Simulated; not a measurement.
# C2H5F2GaO at 11 levels of theory: results, times and hardware

C2H5F2GaO (SMILES CC[O][Ga]([F])[F]) has 11 atoms, and is taken here as neutral and with spin multiplicity 1. A run at the CCSD(T)/def2-SVP level (127 basis functions) needed 21 s, on 4 threads of an Arm Neoverse V1. Every run below took under a minute.

Neighbour distances include: Ga–F 1.73 to 1.74 Å, Ga–O 1.75 Å, C–O 1.42 Å, C–C 1.51 Å. Single points, computed with an electronic-structure code. Each one ran with 4 threads of an Arm Neoverse V1.

| Method | Basis | Energy (hartree) | Correlation energy (hartree) | HOMO–LUMO gap (eV) | Dipole (D) | Wall time | Notes |
| --- | --- | --- | --- | --- | --- | --- | --- |
| LDA | def2-TZVPP (273 functions) | −2273.67020 | – | 4.42 | – | 2.2 s |  |
| revPBE-D4 | def2-TZVPP (273 functions) | −2279.00563 | – | 4.66 | – | 2.8 s |  |
| B97M-V | def2-TZVPP (273 functions) | −2278.78170 | – | 5.11 | – | 14 s |  |
| r²SCAN-D4 | def2-TZVPP (273 functions) | −2279.07274 | – | 5.21 | 2.61 | 7.0 s | also forces |
| BHLYP-D4 | def2-TZVPP (273 functions) | −2279.07062 | – | 9.50 | – | 4.8 s |  |
| HSE06-D4 | def2-TZVPP (273 functions) | −2278.61309 | – | 6.35 | – | 5.0 s |  |
| PBE0-D4 | def2-TZVPP (273 functions) | −2278.62989 | – | 7.13 | – | 4.3 s |  |
| PBE-QIDH | def2-TZVPP (273 functions) | −2278.24967 | – | – | – | 9.0 s | 14 frozen orbitals |
| MP2 | def2-TZVPP (273 functions) | −2277.20813 | −1.30735 | – | – | 5.5 s | 14 frozen orbitals |
| RPA@PBE | def2-TZVPP (273 functions) | −2277.81484 | −2.01044 | – | – | 8.5 s | 14 frozen orbitals |
| CCSD(T) | def2-SVP (127 functions) | −2276.31487 | −1.09886 | – | – | 21 s | 14 frozen orbitals |

At the same numerical settings on the same kind of machine, PBE-QIDH/def2-TZVPP took about 4.0 times as long as LDA/def2-TZVPP, MP2/def2-TZVPP about 2.5 times and RPA@PBE/def2-TZVPP about 3.8 times. No ratio to LDA/def2-TZVPP is drawn for r²SCAN-D4/def2-TZVPP or CCSD(T)/def2-SVP, since the runs differ in settings.

The CCSD(T)/def2-SVP run was launched with `dft run in.yaml --threads 4 --pin off --events-out ev --progress --plain --max-ram 10444MiB`.

Each time is the wall time of a single run on a host shared with other jobs, which makes it rough. The program was a development build of December 2026, and later builds may differ in speed. Unless noted, its times include a search for a lower state from other starts. Results belong to these settings; their convergence is not shown here.
